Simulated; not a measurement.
# What LDA and CCSD(T) cost for CH5FOSn

CH5FOSn (SMILES O[CH2][SnH2][F]) has 9 atoms, and is taken here as neutral and with spin multiplicity 1. A run at the CCSD(T)/def2-TZVPP level (213 basis functions) took 2.1 min, on 4 threads of an Arm Neoverse V1. Every run below took under five minutes.

Neighbour distances include: Sn–F 1.95 Å, Sn–C 2.16 Å, C–O 1.40 Å, Sn–H 1.70 to 1.71 Å. Single points, run with an electronic-structure code. Settings: core potential. Each one ran with 4 threads of an Arm Neoverse V1.

| Method | Basis | Energy (hartree) | Correlation energy (hartree) | HOMO–LUMO gap (eV) | Dipole (D) | Wall time | Notes |
| --- | --- | --- | --- | --- | --- | --- | --- |
| LDA | def2-TZVPP (213 functions) | −428.67312 | – | 4.34 | – | 1.0 s |  |
| BLYP-D4 | def2-TZVPP (213 functions) | −430.49029 | – | 4.40 | – | 1.7 s |  |
| B97M-V | def2-TZVPP (213 functions) | −430.52014 | – | 4.91 | – | 7.5 s |  |
| r²SCAN-D4 | def2-TZVPP (213 functions) | −430.55479 | – | 5.04 | 2.77 | 3.7 s | also forces |
| HSE06-D4 | def2-TZVPP (213 functions) | −430.34701 | – | 5.81 | – | 2.4 s |  |
| PBE0-D4 | def2-TZVPP (213 functions) | −430.35908 | – | 6.56 | – | 2.2 s |  |
| r²SCAN0-D4 | def2-TZVPP (213 functions) | −430.49557 | – | 6.97 | – | 3.7 s |  |
| PBE-QIDH | def2-TZVPP (213 functions) | −430.13098 | – | – | – | 4.2 s | 7 frozen orbitals |
| MP2 | def2-QZVPP (403 functions) | −429.80274 | −1.27000 | – | – | 14 s | 7 frozen orbitals |
| RPA@PBE | def2-TZVPP (213 functions) | −429.98377 | −1.52614 | – | – | 4.3 s | 7 frozen orbitals |
| CCSD(T) | def2-TZVPP (213 functions) | −429.56938 | −1.04959 | – | – | 2.1 min | 7 frozen orbitals |

On like hardware and at like settings, PBE-QIDH/def2-TZVPP took about 4.2 times as long as LDA/def2-TZVPP, RPA@PBE/def2-TZVPP about 4.3 times and CCSD(T)/def2-TZVPP about 120 times. No ratio to LDA/def2-TZVPP is drawn for r²SCAN-D4/def2-TZVPP or MP2/def2-QZVPP, since the runs differ in settings.

The CCSD(T)/def2-TZVPP run was launched with `dft run in.yaml --threads 4 --pin off --events-out ev --progress --plain --max-ram 10444MiB`.

Each time is the wall time of a single run on a host shared with other jobs, which makes it rough. The program was a development build of December 2026, and later builds may differ in speed. Unless noted, its times include a search for a lower state from other starts. Results belong to these settings; their convergence is not shown here.
